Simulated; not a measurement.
# How long does CCSD(T) take for LiAgSiH2?

LiAgSiH2 has 5 atoms, and is taken here as neutral and with spin multiplicity 1. A run at the CCSD(T)/def2-TZVPP level (145 basis functions) finished in 61 s, on 1 thread of an Arm Neoverse V2. Every run below took under five minutes.

Neighbour distances include: Ag–Si 2.49 Å, Li–Ag 2.65 Å, Li–Si 2.34 Å, Si–H 1.52 to 1.59 Å. Single points, run with an electronic-structure code. Settings: core potential. Each run used 1 thread of an Arm Neoverse V2.

| Method | Basis | Energy (hartree) | Correlation energy (hartree) | HOMO–LUMO gap (eV) | Dipole (D) | Wall time | Notes |
| --- | --- | --- | --- | --- | --- | --- | --- |
| PBE0 | def2-TZVPD (118 functions) | −445.05896 | – | 3.51 | 4.85 | 4.5 s | also forces |
| CCSD(T) | def2-TZVPP (145 functions) | −444.52797 | −0.89317 | – | – | 61 s | 5 frozen orbitals |

No ratio is drawn from the two times, since the runs differ in settings.

The CCSD(T)/def2-TZVPP run was launched with `dft run input.yaml --threads 1 --pin off --max-ram 2610MiB --events-out events.jsonl --progress --plain --runs-dir runs`.

Each time is the wall time of a single run on a shared host, where other jobs can slow it. The times of the program are those of a development build of December 2026. Unless noted, its times include a search for a lower state from other starts. The results hold for the settings shown, and need not be converged.
